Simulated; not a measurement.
# CH2Cl2Si: results and run times by method

CH2Cl2Si has 6 atoms, and is taken here as neutral and with spin multiplicity 1. A run at the CCSD(T)/def2-TZVPP level (185 basis functions) finished in 9.0 s, on 2 threads of an Arm Neoverse V2. Every run below took under ten seconds.

Neighbour distances: C–Cl 1.72 Å, Si–C 1.72 Å, Si–H 1.47 Å. Single points, run with an electronic-structure code. Settings: def2-TZVPP (185 functions). Each one ran with 2 threads of an Arm Neoverse V2.
- PBE-D4: 1.7 s; energy −1248.61995 hartree
- r²SCAN-D4: 3.8 s; energy −1249.07446 hartree
- B3LYP-D4: 2.5 s; energy −1249.24350 hartree
- PBE0-D4: 2.6 s; energy −1248.71593 hartree, HOMO–LUMO gap 4.45 eV
- ωB97M-V: 8.0 s; energy −1249.09789 hartree
- CCSD(T) (16 frozen orbitals): 9.0 s; energy −1247.67097 hartree, correlation energy −0.74394 hartree

With matching settings and hardware, r²SCAN-D4 took about 2.2 times as long as PBE-D4, ωB97M-V about 4.7 times and CCSD(T) about 5.3 times.

The CCSD(T) run was launched with `dft run in.yaml --threads 2 --pin off --events-out ev --progress --plain --max-ram 4352MiB`.

Each time is the wall time of a single run on a host shared with other jobs, which makes it rough. The times of the program are those of a development build of December 2026. Unless noted, its times include a search for a lower state from other starts. The results hold for the settings shown, and need not be converged.
